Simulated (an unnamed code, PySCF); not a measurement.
How long does CCSD(T) take for C4H8FNO?

C4H8FNO (SMILES CNC(=O)CCF) has 15 atoms, and is taken here as neutral and with spin multiplicity 1. A run at the CCSD(T)/def2-SVP level (138 basis functions) needed 28 s in the unnamed code, on 4 threads of an Arm Neoverse V1.

Neighbour distances include: C–F 1.38 Å, C–O 1.21 Å, C–N 1.35 to 1.44 Å, C–C 1.52 to 1.53 Å. TDDFT calculations with polarisability, computed with PySCF 2.14.0 (with in-house routines). Settings: density fitting. Each one ran with 1 thread of an Arm Neoverse V2.

Method  Basis                      Lowest singlet excitation (eV)  HOMO–LUMO gap (eV)  Notes
BP86    STO-3G (43 functions)      5.41                            5.03                1 singlet; Tamm–Dancoff
PBE0    def2-SVPD (210 functions)  5.78                            7.72                6 singlets and 2 triplets

Another geometry was used too. Neighbour distances include: C–F 1.39 Å, C–O 1.22 Å, C–N 1.36 to 1.44 Å, C–C 1.51 to 1.52 Å. Single points, run with the unnamed code. Each run used 4 threads of an Arm Neoverse V1.

Method   Basis                       Energy (hartree)  Correlation energy (hartree)  Wall time  Notes
MP2      def2-TZVPP (329 functions)  −386.40953        −1.35881                      7.2 s      7 frozen orbitals
CCSD(T)  def2-SVP (138 functions)    −385.77081        −1.16963                      28 s       7 frozen orbitals

No cost ratio is given, since the runs differ in settings.

Another geometry was used too. Neighbour distances include: C–F 1.37 Å, C–O 1.21 Å, C–N 1.35 to 1.44 Å, C–C 1.52 Å. Single point, run with the unnamed code. Settings: def2-SVP (138 functions); no search from other starts. r²SCAN-D4 took 1.7 s on 4 threads of an Arm Neoverse V1. Result: energy −386.57576 hartree.

The CCSD(T)/def2-SVP run was launched with:
    dft run input.yaml --threads 4 --pin off --max-ram 7830MiB --events-out events.jsonl --progress --plain --runs-dir runs

Each time is the wall time of a single run on a host shared with other jobs, which makes it rough. The times of the unnamed code are those of a development build of December 2026. Unless noted, its times include a search for a lower state from other starts. Results belong to these settings; their convergence is not shown here.
